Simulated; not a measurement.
# BSiHOF at 2 levels of theory: results, times and hardware

BSiHOF (SMILES [O-]B[Si]F) has 5 atoms, and is taken here with a charge of −1 and with spin multiplicity 1. A run at the r²SCAN-D4/def2-SVPD level (98 basis functions) needed 1.2 s, on 1 thread of an Intel Xeon 6975P-C (Granite Rapids). Every run below took under ten seconds.

Neighbour distances: Si–F 1.78 Å, B–Si 2.00 Å, B–O 1.28 Å, B–H 1.29 Å. Single points, computed with an electronic-structure code. Hardware for each run: 1 thread of an Intel Xeon 6975P-C (Granite Rapids).
- r²SCAN-D4 (def2-SVPD, 98 functions; no search from other starts): 1.2 s; energy −489.71923 hartree, HOMO–LUMO gap 0.60 eV
- HF (STO-3G, 25 functions): 0.12 s; energy −482.23662 hartree

No cost ratio is given, since the runs differ in settings. The highest filled level lies above zero in at least one run, where the extra charge is then held only by the finite basis.

The r²SCAN-D4/def2-SVPD run was launched with `dft run input.yaml --threads 1 --pin off --max-ram 2610MiB --events-out events.jsonl --progress --plain --runs-dir runs`.

Each time is the wall time of a single run on a shared host, where other jobs can slow it. The times of the program are those of a development build of December 2026. Unless noted, its times include a search for a lower state from other starts. The results hold for the settings shown, and need not be converged.
